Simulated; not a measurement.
# How long does r²SCAN take for TiZnGa2?

The system is a crystal of composition TiZnGa2. A relaxation of cell and atoms at the r²SCAN level (4 atoms, 12×12×12 k mesh) needed 3.0 min, on 1 thread of an Intel Xeon Platinum 8488C (Sapphire Rapids). Every run below took under five minutes.

Starting cell: 4 atoms, space group P4/mmm, edges of 3.981, 3.981 and 3.872 Å, angles of 90°, 15.34 Å³ per atom. Relaxations of cell and atoms, computed with an electronic-structure code. Settings: a 12×12×12 k mesh; no spin polarisation.

| Method | Basis | Relaxed volume (Å³/atom) | Gap (eV) | Wall time | Hardware |
| --- | --- | --- | --- | --- | --- |
| PBE | PAW, 420 eV | 15.32 | none | 88 s | 1 thread, Arm Neoverse V2 |
| r²SCAN | PAW, 500 eV | 14.84 | none | 3.0 min | 1 thread, Intel Xeon Platinum 8488C (Sapphire Rapids) |

No cost ratio is given, since the runs differ in hardware and settings.

The r²SCAN run was launched with `dft run input.yaml --threads 1 --pin off --max-ram 2560MiB --backend cpu --events-out ev --progress --plain --runs-dir out`.

Each time is the wall time of a single run on a shared host, where other jobs can slow it. The program was a development build of December 2026, and later builds may differ in speed. The results hold for the settings shown, and need not be converged.
